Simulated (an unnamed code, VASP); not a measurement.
# The cost of calculations on RbInBr4

The system is a crystal of composition RbInBr4. A relaxation of cell and atoms at the r²SCAN+rVV10 level (6 atoms, 6×6×6 k mesh) finished in 6.0 min in the unnamed code, on 2 threads of an Intel Xeon at 2.5 GHz (Skylake/Cascade Lake).

Starting cell: 6 atoms, space group R-3m, edges of 8.413 Å, angles of 37.2°, 32.46 Å³ per atom. Relaxation of cell and atoms, run with the unnamed code. Further output: fields on a grid. Settings: plane waves to 500 eV with PAW; a 6×6×6 k mesh; no spin polarisation. r²SCAN+rVV10 took 6.0 min on 2 threads of an Intel Xeon at 2.5 GHz (Skylake/Cascade Lake). Result: relaxed volume 32.44 Å³/atom, gap 0.60 eV.

The cell is the same as at the start above. Single point with forces and stress, run with VASP 6.6.1. Settings: plane waves to 500 eV with PAW (Br, In_d, Rb_sv); a 4×4×4 k mesh; no spin polarisation; PBEsol. Result: gap 0.38 eV, pressure 0.0 GPa, largest force 0.008 eV/Å.

The r²SCAN+rVV10 run was launched with `dft run input.yaml --threads 2 --pin off --max-ram 2211MiB --backend cpu --events-out ev --progress --plain --runs-dir out`.

Each time is the wall time of a single run on a shared host, where other jobs can slow it. The unnamed code was a development build of December 2026, and later builds may differ in speed. Gaps are read on the k mesh, which can miss the band edges. The results hold for the settings shown, and need not be converged.
